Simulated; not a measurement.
AgAlO2 at 6 levels of theory: results, times and hardware

The system is a crystal of composition AgAlO2. A run at the HSE06 level (4 atoms, 8×8×8 k mesh) needed 8.9 min, on 2 threads of an Arm Neoverse N1. Every run below took under ten minutes.

Cell: 4 atoms, space group R-3m, edges of 6.115 Å, angles of 27°, 10.42 Å³ per atom. Single points with forces, stress and bands on a path, computed with an electronic-structure code. Settings: no spin polarisation. Hardware for each run: 2 threads of an Arm Neoverse N1.

Method  Basis        k mesh    Gap (eV)  Pressure (GPa)  Largest force (eV/Å)  Wall time  Notes
PBE     PAW, 420 eV  10×10×10  0.94      6.3             0.092                 8.6 s      also fields on a grid
r²SCAN  PAW, 500 eV  10×10×10  1.40      0.0             0.000                 17 s
HF      PAW, 420 eV  8×8×8     10.83     2.4             0.091                 9.0 min
HSE06   PAW, 420 eV  8×8×8     2.36      0.2             0.047                 8.9 min
PBE0    PAW, 420 eV  8×8×8     3.08      0.1             0.056                 7.9 min

With matching settings and hardware, PBE0 took about 0.88 times as long as HF. A ratio under one can come from fewer iterations or a quieter host.

The starting cell is the same as above. Relaxation of cell and atoms, run with an electronic-structure code. Settings: plane waves to 420 eV with PAW; a 6×6×6 k mesh; no spin polarisation. HSE06 took 5.1 min on 2 threads of an Arm Neoverse N1. Result: relaxed volume 10.42 Å³/atom, gap 2.40 eV.

Starting cell: 4 atoms, space group R-3m, edges of 6.204 Å, angles of 27°, 10.83 Å³ per atom. Relaxations of cell and atoms, computed with an electronic-structure code. Settings: a 10×10×10 k mesh; no spin polarisation. Each one ran with 2 threads of an Arm Neoverse N1.

Method  Basis        Relaxed volume (Å³/atom)  Gap (eV)  Wall time  Notes
LDA     PAW, 420 eV  10.03                     1.04      36 s
r²SCAN  PAW, 500 eV  10.42                     1.40      76 s       also fields on a grid

No cost ratio is given, since the runs differ in settings.

The HSE06 (single point) run was launched with:
    dft run input.yaml --threads 2 --pin off --max-ram 2211MiB --backend cpu --events-out ev --progress --plain --runs-dir out

Times are wall-clock times, each measured once on a host shared with other jobs, which makes it rough. The times of the program are those of a development build of December 2026. Gaps are read on the k mesh, which can miss the band edges. Results belong to these settings; their convergence is not shown here.
